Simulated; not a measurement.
# How long does CCSD(T) take for CH7GaGeO?

CH7GaGeO has 11 atoms, and is taken here as neutral and with spin multiplicity 1. A run at the CCSD(T)/def2-TZVPP level (256 basis functions) took 5.9 min, on 4 threads of an Arm Neoverse V1. Every run below took under ten minutes.

Neighbour distances include: Ge–O 1.81 Å, Ga–O 2.35 Å, Ga–C 2.06 Å, Ge–H 1.53 to 1.54 Å. Single points, run with an electronic-structure code. Hardware for each run: 4 threads of an Arm Neoverse V1.

| Method | Basis | Energy (hartree) | Correlation energy (hartree) | HOMO–LUMO gap (eV) | Dipole (D) | Wall time | Notes |
| --- | --- | --- | --- | --- | --- | --- | --- |
| LDA | def2-TZVPP (256 functions) | −4112.29810 | – | 2.43 | – | 1.6 s |  |
| BLYP-D4 | def2-TZVPP (256 functions) | −4119.54996 | – | 2.49 | – | 2.6 s |  |
| B97M-V | def2-TZVPP (256 functions) | −4118.66759 | – | 2.84 | – | 10 s |  |
| r²SCAN-D4 | def2-TZVPP (256 functions) | −4119.36033 | – | 2.97 | 3.61 | 6.5 s | also forces |
| HSE06-D4 | def2-TZVPP (256 functions) | −4118.79322 | – | 3.49 | – | 4.8 s |  |
| PBE0-D4 | def2-TZVPP (256 functions) | −4118.80015 | – | 4.25 | – | 4.3 s |  |
| ωB97X-V | def2-TZVPP (256 functions) | −4119.03801 | – | 8.26 | – | 11 s |  |
| B2PLYP | def2-TZVPP (256 functions) | −4118.62186 | – | – | – | 8.0 s | 20 frozen orbitals |
| MP2 | def2-QZVPP (502 functions) | −4117.00971 | −1.44995 | – | – | 41 s | 20 frozen orbitals |
| RPA@PBE | def2-TZVPP (256 functions) | −4116.85262 | −1.46057 | – | – | 8.0 s | 20 frozen orbitals |
| CCSD(T) | def2-TZVPP (256 functions) | −4116.44227 | −0.97073 | – | – | 5.9 min | 20 frozen orbitals |

On like hardware and at like settings, B2PLYP/def2-TZVPP took about 5.0 times as long as LDA/def2-TZVPP, RPA@PBE/def2-TZVPP about 5.0 times and CCSD(T)/def2-TZVPP about 220 times. No ratio to LDA/def2-TZVPP is drawn for r²SCAN-D4/def2-TZVPP or MP2/def2-QZVPP, since the runs differ in settings.

The CCSD(T)/def2-TZVPP run was launched with `dft run in.yaml --threads 4 --pin off --events-out ev --progress --plain --max-ram 10444MiB`.

Times are wall-clock times, each measured once on a shared host, where other jobs can slow it. The times of the program are those of a development build of December 2026. Unless noted, its times include a search for a lower state from other starts. The results hold for the settings shown, and need not be converged.
